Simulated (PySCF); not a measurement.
# C7H9FO at 2 levels of theory: results, times and hardware

C7H9FO (SMILES CC#CC1(F)CCOC1) has 18 atoms, and is taken here as neutral and with spin multiplicity 1. A TDDFT calculation at the PBE0/def2-SVPD level (258 basis functions) finished in 58 s in PySCF, on 1 thread of an Arm Neoverse V1.

Neighbour distances: C–F 1.40 Å, C–O 1.41 Å, C–C 1.20 to 1.55 Å, C–H 1.09 to 1.10 Å. TDDFT calculation with polarisability, run with PySCF 2.14.0 (with in-house routines). Settings: def2-SVPD (258 functions); density fitting. PBE0 (6 singlets and 2 triplets) took 58 s on 1 thread of an Arm Neoverse V1. Result: lowest singlet excitation 6.10 eV, HOMO–LUMO gap 7.82 eV.

Another geometry was used too. Neighbour distances: C–F 1.39 Å, C–O 1.41 Å, C–C 1.21 to 1.53 Å, C–H 1.10 to 1.11 Å. TDDFT calculation with polarisability, run with PySCF 2.14.0 (with in-house routines). Settings: def2-SVPD (258 functions); density fitting; continuum solvent, dichloromethane. CAM-B3LYP (6 singlets) took 2.2 min on 1 thread of an Intel Xeon at 2.5 GHz. Result: lowest singlet excitation 6.18 eV, HOMO–LUMO gap 10.05 eV.

Times are wall-clock times, each measured once on a host shared with other jobs, which makes it rough. Results belong to these settings; their convergence is not shown here.
